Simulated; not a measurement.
# Timings for Na4Te3: PBE, RPA@PBE and more

Na4Te3 has 7 atoms, and is taken here with a charge of −1 and with spin multiplicity 2. A run at the RPA@PBE/def2-SVPD level (177 basis functions) needed 28 s, on 4 threads of an Arm Neoverse V2, building on an earlier run.

Neighbour distances: Na–Te 2.94 to 2.98 Å, Na–Na 3.25 to 4.01 Å. Single points, computed with an electronic-structure code. Settings: unrestricted; core potential; started from an earlier run. Hardware for each run: 4 threads of an Arm Neoverse V2.
- PBE-D4 (def2-SVP, 138 functions): 34 s; energy −1452.85900 hartree
- r²SCAN-D4 (def2-SVP, 138 functions; no search from other starts): 21 s; energy −1453.54794 hartree
- HSE06-D4 (def2-SVP, 138 functions; no search from other starts): 15 s; energy −1452.95274 hartree
- PBE0-D4 (def2-SVP, 138 functions; no search from other starts): 17 s; energy −1452.97650 hartree
- MP2 (def2-SVPD, 177 functions; 16 frozen orbitals; no search from other starts): 12 s; energy −1448.94235 hartree, correlation energy −0.40244 hartree
- RPA@PBE (def2-SVPD, 177 functions; 16 frozen orbitals; no search from other starts): 28 s; energy −1449.16726 hartree, correlation energy −0.70718 hartree

No ratio to PBE-D4/def2-SVP is drawn for the higher levels, since the runs differ in settings.

The RPA@PBE/def2-SVPD run was launched with `dft run in.yaml --threads 4 --pin off --events-out ev --progress --plain --max-ram 4787MiB`.

Each time is the wall time of a single run on a shared host, where other jobs can slow it. The times of the program are those of a development build of December 2026. Unless noted, its times include a search for a lower state from other starts. The results hold for the settings shown, and need not be converged.
